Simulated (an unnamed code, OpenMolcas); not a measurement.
# C2H3NO: results and run times by method

C2H3NO has 7 atoms, and is taken here as neutral and with spin multiplicity 1. A run at the CCSD(T)/def2-TZVPP level (166 basis functions) finished in 31 s in the unnamed code, on 2 threads of an Arm Neoverse V1.

Neighbour distances: C–O 1.35 to 1.47 Å, C–N 1.28 to 1.46 Å, C–C 1.84 Å, C–H 1.09 Å. Single points, run with the unnamed code. Hardware for each run: 2 threads of an Arm Neoverse V1.

| Method | Basis | Energy (hartree) | Correlation energy (hartree) | HOMO–LUMO gap (eV) | Dipole (D) | Wall time | Notes |
| --- | --- | --- | --- | --- | --- | --- | --- |
| BLYP-D4 | def2-TZVPP (166 functions) | −207.96607 | – | 5.63 | – | 1.4 s |  |
| revPBE-D4 | def2-TZVPP (166 functions) | −207.97135 | – | 5.69 | – | 1.4 s |  |
| B97M-V | def2-TZVPP (166 functions) | −207.98100 | – | 6.25 | – | 6.0 s |  |
| r²SCAN-D4 | def2-TZVPP (166 functions) | −207.89942 | – | 6.17 | 1.06 | 3.4 s | also forces |
| CAM-B3LYP-D4 | def2-TZVPP (166 functions) | −207.92364 | – | 10.70 | – | 1.9 s |  |
| HSE06-D4 | def2-TZVPP (166 functions) | −207.76964 | – | 7.33 | – | 1.9 s |  |
| PBE0-D4 | def2-TZVPP (166 functions) | −207.78009 | – | 8.13 | – | 1.8 s |  |
| B2PLYP | def2-TZVPP (166 functions) | −207.85329 | – | – | – | 3.1 s | 4 frozen orbitals |
| MP2 | def2-QZVPP (318 functions) | −207.62305 | −0.80344 | – | – | 12 s | 4 frozen orbitals |
| RPA@PBE | def2-TZVPP (166 functions) | −207.93705 | −1.17247 | – | – | 3.2 s | 4 frozen orbitals |
| CCSD(T) | def2-TZVPP (166 functions) | −207.60919 | −0.79898 | – | – | 31 s | 4 frozen orbitals |

At the same numerical settings on the same kind of machine, B2PLYP/def2-TZVPP took about 2.1 times as long as BLYP-D4/def2-TZVPP, RPA@PBE/def2-TZVPP about 2.2 times and CCSD(T)/def2-TZVPP about 21 times. No ratio to BLYP-D4/def2-TZVPP is drawn for r²SCAN-D4/def2-TZVPP or MP2/def2-QZVPP, since the runs differ in settings.

Another geometry was used too. Neighbour distances: C–O 1.35 to 1.44 Å, C–N 1.28 to 1.46 Å, C–C 1.86 Å, C–H 1.07 to 1.09 Å. Single points, computed with OpenMolcas 26.06. Hardware for each run: 1 thread of an Arm Neoverse V1.

| Method | Basis | Energy (hartree) | Correlation energy (hartree) | HOMO–LUMO gap (eV) | Dipole (D) | Notes |
| --- | --- | --- | --- | --- | --- | --- |
| HF | def2-SVP (71 functions) | −206.56298 | – | 15.46 | 0.85 | also forces |
| PBE0 | def2-SVP (71 functions) | −207.53580 | – | 8.08 | 0.99 | also forces |
| CCSD | 6-31G* (62 functions) | −207.32728 | −0.60396 | – | – | 4 frozen orbitals |

The CCSD(T)/def2-TZVPP run was launched with `dft run in.yaml --threads 2 --pin off --events-out ev --progress --plain --max-ram 4352MiB`.

Each time is the wall time of a single run on a shared host, where other jobs can slow it. The times of the unnamed code are those of a development build of December 2026. Unless noted, its times include a search for a lower state from other starts. Results belong to these settings; their convergence is not shown here.
